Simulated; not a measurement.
# What PBE and RPA@PBE cost for Cu2Te

Cu2Te has 3 atoms, and is taken here as neutral and with spin multiplicity 3, which need not be its ground state. A run at the RPA@PBE/def2-TZVP level (140 basis functions) took 8.5 s, on 2 threads of an Arm Neoverse V2, building on an earlier run. Every run below took under a minute.

Neighbour distances: Cu–Te 2.58 Å, Cu–Cu 2.41 Å. Single points, run with an electronic-structure code. Settings: unrestricted; no search from other starts. Each one ran with 2 threads of an Arm Neoverse V2.

| Method | Basis | Energy (hartree) | Correlation energy (hartree) | Wall time | Notes |
| --- | --- | --- | --- | --- | --- |
| BLYP-D4 | def2-TZVP (140 functions) | −3549.26160 | – | 5.0 s | core potential; started from an earlier run |
| PBE-D4 | def2-TZVP (140 functions) | −3548.62012 | – | 4.7 s | core potential; started from an earlier run |
| r²SCAN-D4 | def2-TZVP (140 functions) | −3549.17979 | – | 12 s | core potential; started from an earlier run |
| HF | STO-3G (63 functions) | −9788.13709 | – | 12 s |  |
| BHLYP-D4 | def2-TZVP (140 functions) | −3548.91712 | – | 9.5 s | core potential; started from an earlier run |
| PBE0-D4 | def2-TZVP (140 functions) | −3548.61941 | – | 8.0 s | core potential; started from an earlier run |
| r²SCANh-D4 | def2-TZVP (140 functions) | −3549.12189 | – | 13 s | core potential; started from an earlier run |
| PBE-QIDH | def2-TZVP (140 functions) | −3547.87516 | – | 12 s | 22 frozen orbitals; core potential; started from an earlier run |
| RPA@PBE | def2-TZVP (140 functions) | −3546.40006 | −1.63645 | 8.5 s | 22 frozen orbitals; core potential; started from an earlier run |

No ratio to PBE-D4/def2-TZVP is drawn for the higher levels, because of a start from an earlier run. ⟨S²⟩ of the unrestricted determinant reaches 4.07, against 2.00 for a pure spin state.

The RPA@PBE/def2-TZVP run was launched with `dft run in.yaml --threads 2 --pin off --events-out ev --progress --plain --max-ram 4352MiB`.

Each time is the wall time of a single run on a shared host, where other jobs can slow it. The program was a development build of December 2026, and later builds may differ in speed. Results belong to these settings; their convergence is not shown here.
